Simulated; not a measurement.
# C6H7Cl2: results and run times by method

C6H7Cl2 (SMILES C[CH+]C=CC(Cl)=CCl) has 15 atoms, and is taken here with a charge of +1 and with spin multiplicity 3, which need not be its ground state. A run at the CCSD(T)/def2-SVP level (155 basis functions) needed 2.7 min, on 4 threads of an Arm Neoverse V2. Every run below took under five minutes.

Neighbour distances: C–Cl 1.67 to 1.70 Å, C–C 1.40 to 1.47 Å, C–H 1.09 to 1.11 Å. Single points, computed with an electronic-structure code. Settings: unrestricted. Hardware for each run: 4 threads of an Arm Neoverse V2.
- MP2 (def2-TZVPP, 368 functions; 16 frozen orbitals): 44 s; energy −1151.33193 hartree, correlation energy −1.28550 hartree
- CCSD(T) (def2-SVP, 155 functions; 16 frozen orbitals): 2.7 min; energy −1150.61568 hartree, correlation energy −1.14446 hartree

No cost ratio is given, since the runs differ in settings.

The CCSD(T)/def2-SVP run was launched with `dft run input.yaml --threads 4 --pin off --max-ram 7830MiB --events-out events.jsonl --progress --plain --runs-dir runs`.

Each time is the wall time of a single run on a shared host, where other jobs can slow it. The program was a development build of December 2026, and later builds may differ in speed. Unless noted, its times include a search for a lower state from other starts. Results belong to these settings; their convergence is not shown here.
